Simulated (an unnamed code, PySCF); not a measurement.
# The cost of calculations on C4H3BrN2

C4H3BrN2 (SMILES Brc1ncccn1) has 10 atoms, and is taken here as neutral and with spin multiplicity 1. A run at the CCSD(T)/def2-SVP level (131 basis functions) needed 47 s in the unnamed code, on 2 threads of an AMD EPYC (Zen 3).

Neighbour distances: C–Br 1.90 Å, C–N 1.33 to 1.34 Å, C–C 1.40 Å, C–H 1.09 to 1.10 Å. Single points, run with the unnamed code. Hardware for each run: 2 threads of an AMD EPYC (Zen 3).
- MP2 (def2-TZVPP, 276 functions; 15 frozen orbitals): 29 s; energy −2835.89961 hartree, correlation energy −1.28445 hartree
- CCSD(T) (def2-SVP, 131 functions; 15 frozen orbitals): 47 s; energy −2835.12696 hartree, correlation energy −1.12473 hartree

No ratio is drawn from the two times, since the runs differ in settings.

Another geometry was used too. Neighbour distances: C–Br 1.89 Å, C–N 1.32 to 1.33 Å, C–C 1.39 Å, C–H 1.09 to 1.10 Å. TDDFT calculation with polarisability, run with PySCF 2.14.0 (with in-house routines). Settings: def2-SVPD (185 functions); density fitting; continuum solvent, acetone; PBE0 (6 singlets). Result: lowest singlet excitation 4.52 eV, HOMO–LUMO gap 6.23 eV.

Another geometry was used too. Neighbour distances: C–Br 1.88 Å, C–N 1.32 Å, C–C 1.39 Å, C–H 1.08 Å. Single point, computed with the unnamed code. Settings: def2-SVP (131 functions); no search from other starts. r²SCAN-D4 took 4.2 s on 2 threads of an AMD EPYC (Zen 3). Result: energy −2837.21694 hartree, HOMO–LUMO gap 3.98 eV.

The CCSD(T)/def2-SVP run was launched with `dft run input.yaml --threads 2 --pin off --max-ram 5220MiB --events-out events.jsonl --progress --plain --runs-dir runs`.

Times are wall-clock times, each measured once on a shared host, where other jobs can slow it. The unnamed code was a development build of December 2026, and later builds may differ in speed. Unless noted, its times include a search for a lower state from other starts. The results hold for the settings shown, and need not be converged.
